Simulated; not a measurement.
# Timings for C2H4CuN2O2: PBE, PBE0 and more

C2H4CuN2O2 has 11 atoms, and is taken here with a charge of −1 and with spin multiplicity 1. A run at the PBE0-D4/def2-TZVPD level (312 basis functions) needed 2.2 s, on 4 threads of an AMD EPYC 9R45 (Zen 5). Every run below took under ten seconds.

Neighbour distances: Cu–O 2.06 Å, Cu–C 1.95 Å, C–N 1.16 Å, O–H 0.97 Å. Single points, run with an electronic-structure code. Settings: def2-TZVPD (312 functions); no search from other starts. Each one ran with 4 threads of an AMD EPYC 9R45 (Zen 5).

| Method | Energy (hartree) | HOMO–LUMO gap (eV) | Wall time | Notes |
| --- | --- | --- | --- | --- |
| PBE-D4 | −1978.70884 | 1.80 | 1.6 s | started from an earlier run |
| revPBE-D4 | −1979.14737 | 1.76 | 1.6 s | started from an earlier run |
| PBE0-D4 | −1978.68856 | 3.64 | 2.2 s |  |

No ratio to PBE-D4 is drawn for PBE0-D4, since the runs differ in settings. The highest filled level lies above zero in at least one run, where the extra charge is then held only by the finite basis.

The PBE0-D4 run was launched with `dft run in.yaml --threads 4 --pin off --events-out ev --progress --plain --max-ram 4787MiB`.

Times are wall-clock times, each measured once on a host shared with other jobs, which makes it rough. The times of the program are those of a development build of December 2026. Results belong to these settings; their convergence is not shown here.
